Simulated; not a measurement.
# How long does r²SCAN take for AlSi2H5O?

AlSi2H5O has 9 atoms, and is taken here with a charge of +1 and with spin multiplicity 2. A run at the r²SCAN-D4/def2-SVP level (93 basis functions) needed 3.0 s, on 2 threads of an Intel Xeon at 2.7 GHz.

Neighbour distances include: Al–Si 2.50 Å, Si–O 1.68 to 1.77 Å, Al–O 1.88 Å, Si–H 1.45 to 1.46 Å. Single points, computed with an electronic-structure code. Settings: unrestricted. Hardware for each run: 2 threads of an Intel Xeon at 2.7 GHz.

| Method | Basis | Energy (hartree) | Wall time | Notes |
| --- | --- | --- | --- | --- |
| r²SCAN-D4 | def2-SVP (93 functions) | −898.93331 | 3.0 s | no search from other starts |
| HF | STO-3G (37 functions) | −886.86576 | 0.61 s |  |

No cost ratio is given, since the runs differ in settings.

The r²SCAN-D4/def2-SVP run was launched with `dft run input.yaml --threads 2 --pin off --max-ram 4350MiB --events-out events.jsonl --progress --plain --runs-dir runs`.

Times are wall-clock times, each measured once on a shared host, where other jobs can slow it. The times of the program are those of a development build of December 2026. Unless noted, its times include a search for a lower state from other starts. The results hold for the settings shown, and need not be converged.
